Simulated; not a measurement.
# What r²SCAN and CCSD(T) cost for C2H8N2OSi2

C2H8N2OSi2 (SMILES N#CC[SiH2]O[SiH2]N) has 15 atoms, and is taken here as neutral and with spin multiplicity 1. A run at the CCSD(T)/def2-SVP level (146 basis functions) needed 32 s, on 4 threads of an Arm Neoverse V1.

Neighbour distances include: Si–O 1.64 to 1.69 Å, Si–N 1.71 Å, Si–C 1.91 Å, C–N 1.16 Å. Single points, computed with an electronic-structure code. Each one ran with 4 threads of an Arm Neoverse V1.

| Method | Basis | Energy (hartree) | Correlation energy (hartree) | Wall time | Notes |
| --- | --- | --- | --- | --- | --- |
| MP2 | def2-TZVPP (351 functions) | −843.49443 | −1.20105 | 11 s | 15 frozen orbitals |
| CCSD(T) | def2-SVP (146 functions) | −842.81635 | −1.05580 | 32 s | 15 frozen orbitals |

No cost ratio is given, since the runs differ in settings.

Another geometry was used too. Neighbour distances include: Si–O 1.61 to 1.63 Å, Si–N 1.72 Å, Si–C 1.92 Å, C–N 1.15 Å. Single point, run with an electronic-structure code. Settings: def2-SVP (146 functions); no search from other starts. r²SCAN-D4 took 2.3 s on 4 threads of an Arm Neoverse V1. Result: energy −844.24763 hartree.

The CCSD(T)/def2-SVP run was launched with `dft run input.yaml --threads 4 --pin off --max-ram 7830MiB --events-out events.jsonl --progress --plain --runs-dir runs`.

Times are wall-clock times, each measured once on a host shared with other jobs, which makes it rough. The times of the program are those of a development build of December 2026. Unless noted, its times include a search for a lower state from other starts. Results belong to these settings; their convergence is not shown here.
